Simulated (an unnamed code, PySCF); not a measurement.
How long does MP2 take for C5H4OS?

C5H4OS (SMILES O=Cc1ccsc1) has 11 atoms, and is taken here as neutral and with spin multiplicity 1. A run at the MP2/def2-TZVPP level (284 basis functions) took 14 s in the unnamed code, on 2 threads of an Intel Xeon at 2.7 GHz.

Neighbour distances: C–S 1.69 to 1.71 Å, C–O 1.21 Å, C–C 1.36 to 1.46 Å, C–H 1.08 to 1.11 Å. NMR calculations, computed with PySCF 2.14.0 (with in-house routines). Settings: pcSseg-2 (315 functions); density fitting. Each run used 1 thread of an AMD EPYC 7R43 (Zen 3).

Method   Mean C shielding (ppm)  Mean H shielding (ppm)  HOMO–LUMO gap (eV)  Notes
KT3      43.6                    23.28                   3.40
B97-2    35.8                    23.16                   5.30
PBE0     33.3                    22.99                   5.59                also field gradients
ωB97X-D  31.4                    23.09                   9.11

No ratio to KT3 is drawn for B97-2, PBE0 or ωB97X-D, because of different settings or possibly different loads on the hosts.

Another geometry was used too. Neighbour distances: C–S 1.72 to 1.74 Å, C–O 1.21 Å, C–C 1.37 to 1.47 Å, C–H 1.09 to 1.12 Å. Single points, computed with the unnamed code. Each run used 2 threads of an Intel Xeon at 2.7 GHz.

Method   Basis                       Energy (hartree)  Correlation energy (hartree)  Wall time  Notes
MP2      def2-TZVPP (284 functions)  −665.33764        −1.18603                      14 s       11 frozen orbitals
CCSD(T)  def2-SVP (122 functions)    −664.74480        −1.03825                      20 s       11 frozen orbitals

No ratio is drawn from the two times, since the runs differ in settings.

Another geometry was used too. Neighbour distances: C–S 1.70 to 1.73 Å, C–O 1.21 Å, C–C 1.35 to 1.46 Å, C–H 1.07 to 1.11 Å. Single point, computed with the unnamed code. Settings: def2-SVP (122 functions); no search from other starts. r²SCAN-D4 took 3.3 s on 2 threads of an Intel Xeon at 2.7 GHz. Result: energy −665.83682 hartree.

The MP2/def2-TZVPP run was launched with:
    dft run input.yaml --threads 2 --pin off --max-ram 4350MiB --events-out events.jsonl --progress --plain --runs-dir runs

Each time is the wall time of a single run on a host shared with other jobs, which makes it rough. The unnamed code was a development build of December 2026, and later builds may differ in speed. Unless noted, its times include a search for a lower state from other starts. Results belong to these settings; their convergence is not shown here.
